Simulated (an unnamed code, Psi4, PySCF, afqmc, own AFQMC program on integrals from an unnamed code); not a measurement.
# The cost of calculations on GeH4

GeH4 has 5 atoms, and is taken here with a charge of +1 and with spin multiplicity 2. A run at the CCSDT(Q)/cc-pVTZ level (99 basis functions) took 13 s in the unnamed code, on one NVIDIA H100 GPU and 2 threads of an AMD EPYC 7R13 (Zen 3).

Neighbour distances: Ge–H 1.57 Å. The geometry need not be a minimum. Single points, run with the unnamed code.

| Method | Basis | Energy (hartree) | Correlation energy (hartree) | Wall time | Hardware | Notes |
| --- | --- | --- | --- | --- | --- | --- |
| LDA | cc-pVTZ (99 functions) | −2075.80166 | – | 4.2 s | 1 × NVIDIA H100 + 2 threads, AMD EPYC 7R13 (Zen 3) | unrestricted |
| PBE | cc-pVTZ (99 functions) | −2078.68543 | – | 5.5 s | 1 × NVIDIA H100 + 2 threads, AMD EPYC 7R13 (Zen 3) | unrestricted |
| r²SCAN | cc-pVTZ (99 functions) | −2078.99588 | – | 3.5 s | 1 × NVIDIA H100 + 2 threads, AMD EPYC 7R13 (Zen 3) | unrestricted |
| HF | cc-pVTZ (99 functions) | −2077.30416 | – | 2.6 s | 1 thread, AMD EPYC 7R13 (Zen 3) | unrestricted |
| B3LYP | cc-pVTZ (99 functions) | −2079.05940 | – | 7.0 s | 1 × NVIDIA H100 + 2 threads, AMD EPYC 7R13 (Zen 3) | unrestricted |
| PBE0 | cc-pVTZ (99 functions) | −2078.73769 | – | 3.4 s | 1 × NVIDIA H100 + 2 threads, AMD EPYC 7R13 (Zen 3) | unrestricted |
| ωB97M-V | cc-pVTZ (99 functions) | −2078.86506 | – | 7.5 s | 1 × NVIDIA H100 + 2 threads, AMD EPYC 7R13 (Zen 3) | unrestricted |
| B2PLYP | cc-pVTZ (99 functions) | −2078.58050 | – | 5.5 s | 1 × NVIDIA H100 + 2 threads, AMD EPYC 7R13 (Zen 3) | 14 frozen orbitals; unrestricted |
| MP2 | def2-SVP (52 functions) | −2077.09696 | −0.09915 | 0.33 s | 1 thread, Arm Neoverse V2 | 14 frozen orbitals; unrestricted; no search from other starts |
| RPA@PBE | cc-pVTZ (99 functions) | −2077.56070 | −0.28540 | 5.5 s | 1 × NVIDIA H100 + 2 threads, AMD EPYC 7R13 (Zen 3) | 14 frozen orbitals; unrestricted |
| SC-NEVPT2(3,3) | 6-31G (37 functions) | −2076.96518 | – | 1.1 s | 1 thread, Arm Neoverse V2 | frozen core; restricted open-shell |
| CCSD(T) | cc-pVTZ (99 functions) | −2077.45880 | −0.15462 | 6.5 s | 1 thread, AMD EPYC 7R13 (Zen 3) | 14 frozen orbitals; unrestricted |
| CCSD(T) | def2-QZVPP (209 functions) | −2077.46879 | −0.16085 | 3.6 s | 1 × NVIDIA H100 + 1 thread, AMD EPYC 7R13 (Zen 3) | 14 frozen orbitals; unrestricted |
| CCSDT | cc-pVDZ (47 functions) | −2077.36412 | −0.13502 | 20 s | 1 thread, Arm Neoverse V2 | 14 frozen orbitals; unrestricted; also forces |
| CCSDT(Q) | cc-pVTZ (99 functions) | −2077.46001 | −0.15583 | 13 s | 1 × NVIDIA H100 + 2 threads, AMD EPYC 7R13 (Zen 3) | 14 frozen orbitals; unrestricted |
| CCSDTQ | cc-pVDZ (47 functions) | −2077.36424 | −0.13514 | 13 s | 1 × NVIDIA H100 + 2 threads, AMD EPYC 7R13 (Zen 3) | 14 frozen orbitals; unrestricted |
| full CI | cc-pVDZ (47 functions) | −2077.36417 | – | 14 s | 1 × NVIDIA H100 + 2 threads, AMD EPYC 7R13 (Zen 3) | 14 frozen orbitals; restricted open-shell |

No ratio to PBE/cc-pVTZ is drawn for the higher levels, because of different hardware or settings or searches for a lower state. CCSDT(Q)/cc-pVTZ lies 1.21 millihartree below CCSD(T)/cc-pVTZ.

The geometry is the same as above. Single points, run with afqmc (an in-house AFQMC program). Settings: unrestricted; 7 correlated electrons; integrals made beforehand.

| Method | Basis | Energy (hartree) | Notes |
| --- | --- | --- | --- |
| AFQMC/HF | 6-31G (35 functions) | −2076.98674 | phaseless, with the HF trial state; statistical error 0.43 millihartree |
| AFQMC/HF | cc-pVDZ (47 functions) | −2077.35802 | phaseless, with the HF trial state; statistical error 1.05 millihartree |

Another geometry was used too. Neighbour distances: Ge–H 1.53 Å. Single points, computed with Psi4 1.11. Settings: def2-TZVP (72 functions); unrestricted.

| Method | Energy (hartree) | Correlation energy (hartree) | Notes |
| --- | --- | --- | --- |
| PBE | −2078.62008 | – | also forces |
| r²SCAN | −2078.92911 | – |  |
| HF | −2077.25028 | – | also forces |
| PBE0 | −2078.66776 | – | also forces |
| B2PLYP | −2078.55443 | – | 9 frozen orbitals; density fitting for correlation |
| MP2 | −2077.49023 | −0.23995 | 9 frozen orbitals |
| MP3 | −2077.49755 | −0.24727 | 9 frozen orbitals |
| CCSD(T) | −2077.51829 | −0.26801 | 9 frozen orbitals |

MP2 gives 90 % of the correlation energy of CCSD(T).

The geometry is the same as just above. Single points, run with PySCF 2.14.0. Settings: STO-6G (22 functions); unrestricted. Hardware for each run: 1 thread of an Arm Neoverse V1.

| Method | Energy (hartree) | Correlation energy (hartree) | Notes |
| --- | --- | --- | --- |
| PBE | −2067.29145 | – |  |
| r²SCAN | −2067.74691 | – |  |
| PBE0 | −2067.42430 | – |  |
| B2PLYP | −2067.27928 | – | 9 frozen orbitals |
| MP2 | −2066.26655 | −0.04082 | 9 frozen orbitals |
| CISD | −2066.28822 | −0.06249 | 9 frozen orbitals |
| CCSD(T) | −2066.29151 | −0.06577 | 9 frozen orbitals |
| CCSDT | −2066.29204 | −0.06630 | 9 frozen orbitals |

CCSDT lies 0.53 millihartree below CCSD(T).

The CCSDT(Q)/cc-pVTZ run was launched with `dft run in.yaml --threads 2 --pin off --events-out ev --progress --plain --max-ram 24576MiB --backend cuda --devices 0, --max-vram 18GiB`.

Each time is the wall time of a single run on a host shared with other jobs, which makes it rough. Other jobs may have used the GPU too. The unnamed code was a development build of December 2026, and later builds may differ in speed. Unless noted, its times include a search for a lower state from other starts. Results belong to these settings; their convergence is not shown here.
